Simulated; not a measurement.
# Li8Cl8: results and run times by method

Li8Cl8 has 16 atoms, and is taken here as neutral and with spin multiplicity 3, which need not be its ground state. A run at the PBE0-D4/def2-TZVP level (408 basis functions) took 2.7 min, on 4 threads of an Intel Xeon at 2.7 GHz.

Neighbour distances: Li–Cl 2.19 to 2.43 Å, Li–Li 2.82 to 3.04 Å. Single points, run with an electronic-structure code. Settings: def2-TZVP (408 functions); unrestricted; no search from other starts. Each one ran with 4 threads of an Intel Xeon at 2.7 GHz.

| Method | Energy (hartree) | Wall time | Notes |
| --- | --- | --- | --- |
| PBE-D4 | −3741.02016 | 87 s | started from an earlier run |
| PBE0-D4 | −3741.32376 | 2.7 min |  |

No ratio is drawn from the two times, since the runs differ in settings.

The PBE0-D4 run was launched with `dft run in.yaml --threads 4 --pin off --events-out ev --progress --plain --max-ram 6963MiB`.

Times are wall-clock times, each measured once on a shared host, where other jobs can slow it. The times of the program are those of a development build of December 2026. The results hold for the settings shown, and need not be converged.
